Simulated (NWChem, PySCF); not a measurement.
# BGeH5O3: results and run times by method

BGeH5O3 has 10 atoms, and is taken here as neutral and with spin multiplicity 1. A run at the CCSD(T)/cc-pVDZ level (108 basis functions) needed 4.6 min in PySCF, on 1 thread of an Intel Xeon at 2.5 GHz (Skylake/Cascade Lake).

Neighbour distances: Ge–O 1.79 Å, B–O 1.36 to 1.37 Å, Ge–H 1.53 Å, O–H 0.96 Å. No bond of normal length joins BGeH4O3 and H, which come within 2.11 Å. The geometry need not be a minimum. Single points, computed with PySCF 2.14.0. Settings: cc-pVDZ (108 functions). Hardware for each run: 1 thread of an Intel Xeon at 2.5 GHz (Skylake/Cascade Lake).

| Method | Energy (hartree) | Correlation energy (hartree) | HOMO–LUMO gap (eV) | Dipole (D) | Wall time | Notes |
| --- | --- | --- | --- | --- | --- | --- |
| BLYP | −2330.50016 | – | 1.01 | 0.70 | 1.8 min |  |
| PBE | −2329.89907 | – | 1.00 | 0.58 | 1.8 min |  |
| TPSS | −2330.50737 | – | 1.20 | 0.69 | 2.7 min |  |
| r²SCAN | −2330.35643 | – | 1.39 | 0.50 | 2.6 min |  |
| B3LYP | −2330.53955 | – | 3.03 | 0.34 | 78 s |  |
| M06-2X | −2330.39408 | – | 5.76 | 0.35 | 1.9 min |  |
| PBE0 | −2329.94369 | – | 3.52 | 0.18 | 76 s |  |
| CCSD(T) | −2328.36081 | −0.88964 | – | – | 4.6 min | 13 frozen orbitals |

With matching settings and hardware, r²SCAN took about 1.5 times as long as PBE, and PBE0 about 0.71 times. A ratio under one can come from fewer iterations or a quieter host. No ratio to PBE is drawn for CCSD(T), because of possibly different loads on the hosts.

Another geometry was used too. Neighbour distances: Ge–O 1.79 Å, B–O 1.36 to 1.37 Å, Ge–H 1.53 Å, O–H 0.96 Å. Single points with forces, computed with NWChem 7.3.0. Hardware for each run: 1 thread of an Intel Xeon Platinum 8252C (Skylake/Cascade Lake).

| Method | Basis | Energy (hartree) | HOMO–LUMO gap (eV) | Dipole (D) | Notes |
| --- | --- | --- | --- | --- | --- |
| BP86 | STO-3G (43 functions) | −2303.45226 | 7.15 | 0.31 |  |
| B3LYP | 6-31G* (105 functions) | −2330.45721 | 8.32 | 0.25 | Cartesian functions |

The CCSD(T)/cc-pVDZ run was launched with `OMP_NUM_THREADS=1 python input.py`.

Each time is the wall time of a single run on a host shared with other jobs, which makes it rough. Results belong to these settings; their convergence is not shown here.
